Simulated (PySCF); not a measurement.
C2H5N at 2 levels of theory: results, times and hardware

The system is C2H5N in a periodic box. A run at the G₀W₀@PBE0 level (8 atoms, 1×1×1 k mesh) took 20 s in PySCF, on 2 threads of an Intel Xeon at 2.7 GHz, building on an earlier run.

Cell: 8 atoms, edges of 12.000, 13.000 and 11.000 Å, angles of 90°. Single points, run with PySCF 2.14.0. Settings: Gaussian basis cc-pvdz (all-electron); a 1×1×1 k mesh; no spin polarisation; integrals read from an earlier run. Hardware for each run: 2 threads of an Intel Xeon at 2.7 GHz.

Method     Gap (eV)  Correlation energy (eV/atom)  Wall time  Notes
RPA@PBE    –         −2.447                        23 s       3 frozen bands; time includes a second solve with a finite-size correction
G₀W₀@PBE0  12.56     –                             20 s       3 frozen bands

No ratio is drawn from the two times, because of a start from an earlier run. The 12.56 eV of G₀W₀@PBE0 is a quasiparticle gap; its starting point has 7.71 eV.

The G₀W₀@PBE0 run was launched with:
    OMP_NUM_THREADS=2 python -u run.py > log

Times are wall-clock times, each measured once on a shared host, where other jobs can slow it. Gaps lie between the cell's highest filled and lowest empty level on the k mesh. The results hold for the settings shown, and need not be converged.
